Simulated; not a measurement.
# Timings for CH7NO3Zr: BLYP, CCSD(T) and more

CH7NO3Zr (SMILES C[O][Zr]([NH2])([OH])[OH]) has 13 atoms, and is taken here as neutral and with spin multiplicity 1. A run at the CCSD(T)/def2-TZVPP level (309 basis functions) took 12 s, on one NVIDIA H100 GPU and 2 threads of an AMD EPYC 7R13 (Zen 3). Every run below took under a minute.

Neighbour distances include: Zr–O 1.93 to 1.94 Å, Zr–N 2.05 Å, C–O 1.39 Å, O–H 0.95 Å. Single points, computed with an electronic-structure code. Settings: core potential. Each one ran with one NVIDIA H100 GPU and 2 threads of an AMD EPYC 7R13 (Zen 3).

| Method | Basis | Energy (hartree) | Correlation energy (hartree) | HOMO–LUMO gap (eV) | Dipole (D) | Wall time | Notes |
| --- | --- | --- | --- | --- | --- | --- | --- |
| BLYP-D4 | def2-TZVPP (309 functions) | −370.09740 | – | 4.60 | – | 2.7 s |  |
| revPBE-D4 | def2-TZVPP (309 functions) | −370.13374 | – | 4.70 | – | 3.1 s |  |
| B97M-V | def2-TZVPP (309 functions) | −370.10568 | – | 5.14 | – | 5.0 s |  |
| r²SCAN-D4 | def2-TZVPP (309 functions) | −370.03816 | – | 5.55 | 0.96 | 4.5 s | also forces |
| HSE06-D4 | def2-TZVPP (309 functions) | −369.79539 | – | 6.05 | – | 5.5 s |  |
| LC-ωPBE | def2-TZVPP (309 functions) | −370.00365 | – | 11.17 | – | 4.3 s |  |
| PBE0-D4 | def2-TZVPP (309 functions) | −369.81259 | – | 6.79 | – | 3.2 s |  |
| B2PLYP | def2-TZVPP (309 functions) | −369.87024 | – | – | – | 5.5 s | 5 frozen orbitals |
| MP2 | def2-QZVPP (576 functions) | −369.51861 | −1.60603 | – | – | 7.5 s | 5 frozen orbitals |
| RPA@PBE | def2-TZVPP (309 functions) | −370.05813 | −2.25717 | – | – | 7.0 s | 5 frozen orbitals |
| CCSD(T) | def2-TZVPP (309 functions) | −369.43667 | −1.54410 | – | – | 12 s | 5 frozen orbitals |

No ratio to BLYP-D4/def2-TZVPP is drawn for the higher levels, because of different settings or a GPU on a shared host. A busy host probably lengthened the runs of HSE06-D4/def2-TZVPP and B2PLYP/def2-TZVPP.

The CCSD(T)/def2-TZVPP run was launched with `dft run in.yaml --threads 2 --pin off --events-out ev --progress --plain --max-ram 22528MiB --backend cuda --devices 0, --max-vram 18GiB`.

Times are wall-clock times, each measured once on a shared host, where other jobs can slow it. Other jobs may have used the GPU too. The times of the program are those of a development build of December 2026. Unless noted, its times include a search for a lower state from other starts. The results hold for the settings shown, and need not be converged.
